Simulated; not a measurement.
# What PBE and PBE0 cost for Ge6

Ge6 has 6 atoms, and is taken here with a charge of +1 and with spin multiplicity 2. A run at the PBE0-D4/def2-SVP level (192 basis functions) took 33 s, on 4 threads of an Arm Neoverse V2. Every run below took under a minute.

Neighbour distances: Ge–Ge 2.54 to 2.97 Å. Single points, run with an electronic-structure code. Settings: def2-SVP (192 functions); unrestricted; no search from other starts. Each one ran with 4 threads of an Arm Neoverse V2.
- PBE-D4 (started from an earlier run): 10 s; energy −12458.47648 hartree
- BHLYP-D4 (started from an earlier run): 37 s; energy −12460.17492 hartree
- PBE0-D4: 33 s; energy −12458.75587 hartree

No ratio to PBE-D4 is drawn for BHLYP-D4 or PBE0-D4, because of different settings or a start from an earlier run.

The PBE0-D4 run was launched with `dft run in.yaml --threads 4 --pin off --events-out ev --progress --plain --max-ram 4787MiB`.

Times are wall-clock times, each measured once on a host shared with other jobs, which makes it rough. The program was a development build of December 2026, and later builds may differ in speed. Results belong to these settings; their convergence is not shown here.
